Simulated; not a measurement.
# What r²SCAN and CCSD(T) cost for CH4MgO2

CH4MgO2 has 8 atoms, and is taken here as neutral and with spin multiplicity 1. A run at the CCSD(T)/def2-TZVP level (149 basis functions) took 2.5 min, on 1 thread of an AMD EPYC (Zen 3). Every run below took under five minutes.

Neighbour distances include: Mg–O 1.92 to 2.07 Å, Mg–C 2.51 Å, C–O 1.32 to 1.50 Å, Mg–H 1.70 Å. Single points, run with an electronic-structure code. Hardware for each run: 1 thread of an AMD EPYC (Zen 3).

| Method | Basis | Energy (hartree) | Correlation energy (hartree) | HOMO–LUMO gap (eV) | Dipole (D) | Wall time | Notes |
| --- | --- | --- | --- | --- | --- | --- | --- |
| PBE0 | def2-TZVPD (188 functions) | −390.83403 | – | 6.68 | 3.63 | 19 s | also forces |
| CCSD(T) | def2-TZVP (149 functions) | −390.53604 | −0.89544 | – | – | 2.5 min | 4 frozen orbitals |

No cost ratio is given, since the runs differ in settings.

Another geometry was used too. Neighbour distances include: Mg–O 1.82 to 1.94 Å, Mg–C 2.32 Å, C–O 1.31 to 1.49 Å, Mg–H 1.55 Å. Single point, run with an electronic-structure code. Settings: def2-SVP (80 functions); no search from other starts. r²SCAN-D4 took 6.0 s on 1 thread of an AMD EPYC (Zen 3). Result: energy −390.71127 hartree.

The CCSD(T)/def2-TZVP run was launched with `dft run input.yaml --threads 1 --pin off --max-ram 2610MiB --events-out events.jsonl --progress --plain --runs-dir runs`.

Each time is the wall time of a single run on a host shared with other jobs, which makes it rough. The times of the program are those of a development build of December 2026. Unless noted, its times include a search for a lower state from other starts. The results hold for the settings shown, and need not be converged.
